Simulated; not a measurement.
# Mg8In16S31: results and run times by method

The system is a supercell of composition Mg8In16S31 with a charge of +2 per cell. A run at the HSE06 level (55 atoms, 1×1×1 shifted k mesh) finished in 31 s, on one NVIDIA H100 GPU and 4 threads of an AMD EPYC 7R13 (Zen 3).

Cell: 55 atoms, edges of 10.759 Å, angles of 90°, 22.64 Å³ per atom. Single points with forces, populations and analysis of states, run with an electronic-structure code. Settings: a 1×1×1 shifted k mesh; no spin polarisation; symmetry off. Each one ran with one NVIDIA H100 GPU and 4 threads of an AMD EPYC 7R13 (Zen 3).

| Method | Basis | Gap (eV) | Largest force (eV/Å) | Wall time |
| --- | --- | --- | --- | --- |
| r²SCAN | PAW, 500 eV | 2.56 | 0.152 | 6.3 s |
| HSE06 | PAW, 420 eV | 3.11 | 0.119 | 31 s |

No ratio is drawn from the two times, since the runs differ in settings.

The HSE06 run was launched with `dft run in.yaml --threads 4 --pin off --max-ram 42750MiB --runs-dir r --events-out ev --progress --plain --backend cuda --devices 0, --max-vram 37GiB`.

Times are wall-clock times, each measured once on a shared host, where other jobs can slow it. Other jobs may have used the GPU too. The times of the program are those of a development build of December 2026. Gaps lie between the cell's highest filled and lowest empty level on the k mesh. The results hold for the settings shown, and need not be converged.
